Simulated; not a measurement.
C2H7NV: results and run times by method

C2H7NV has 11 atoms, and is taken here as neutral and with spin multiplicity 2. A run at the MP2/def2-QZVPP level (474 basis functions) finished in 2.2 min, on one NVIDIA H100 GPU and 1 thread of an AMD EPYC 7R13 (Zen 3). Every run below took under five minutes.

Neighbour distances: V–N 1.61 Å, V–C 2.03 Å, N–H 1.02 Å, C–H 1.10 to 1.11 Å. Single points, run with an electronic-structure code. Settings: unrestricted. Hardware for each run: one NVIDIA H100 GPU and 1 thread of an AMD EPYC 7R13 (Zen 3).

Method   Basis                       Energy (hartree)  Correlation energy (hartree)  Wall time  Notes
PBE      def2-TZVP (180 functions)   −1078.80404       –                             2.0 s
r²SCAN   def2-TZVP (180 functions)   −1079.09064       –                             3.1 s
B3LYP    def2-TZVP (180 functions)   −1079.21428       –                             2.4 s
PBE0     def2-TZVP (180 functions)   −1078.80277       –                             2.8 s
ωB97M-V  def2-TZVP (180 functions)   −1079.02836       –                             6.5 s
B2PLYP   def2-TZVP (180 functions)   −1078.79536       –                             4.9 s      12 frozen orbitals
MP2      def2-QZVPP (474 functions)  −1077.87730       −0.76370                      2.2 min    12 frozen orbitals

No ratio to PBE/def2-TZVP is drawn for the higher levels, because of different settings or searches for a lower state. ⟨S²⟩ of the unrestricted determinant reaches 1.50, against 0.75 for a pure spin state.

The MP2/def2-QZVPP run was launched with:
    dft run in.yaml --threads 1 --pin off --events-out ev --progress --plain --max-ram 24576MiB --backend cuda --devices 0, --max-vram 18GiB

Each time is the wall time of a single run on a host shared with other jobs, which makes it rough. Other jobs may have used the GPU too. The program was a development build of December 2026, and later builds may differ in speed. Unless noted, its times include a search for a lower state from other starts. The results hold for the settings shown, and need not be converged.
